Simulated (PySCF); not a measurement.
# C5H16GaNOSi: results and run times by method

C5H16GaNOSi (SMILES C[N+]1(C)[GaH2-][CH2]CC1O[SiH3]) has 25 atoms, and is taken here as neutral and with spin multiplicity 1. An NMR calculation at the PBE0/pcSseg-1 level (264 basis functions) finished in 2.5 min in PySCF, on 1 thread of an Arm Neoverse N1. Every run below took under five minutes.

Neighbour distances include: Ga–N 2.18 Å, Ga–C 2.01 Å, Si–O 1.67 Å, C–O 1.39 Å. NMR calculations, computed with PySCF 2.14.0 (with in-house routines). Settings: pcSseg-1 (264 functions); density fitting. Hardware for each run: 1 thread of an Arm Neoverse N1.

| Method | Mean C shielding (ppm) | Mean H shielding (ppm) | HOMO–LUMO gap (eV) | Wall time | Notes |
| --- | --- | --- | --- | --- | --- |
| PBE | 133.5 | 28.17 | 4.99 | 2.8 min |  |
| PBE0 | 140.3 | 28.39 | 7.08 | 2.5 min | also field gradients |

No cost ratio is given, since the runs differ in settings.

Each time is the wall time of a single run on a shared host, where other jobs can slow it. The results hold for the settings shown, and need not be converged.
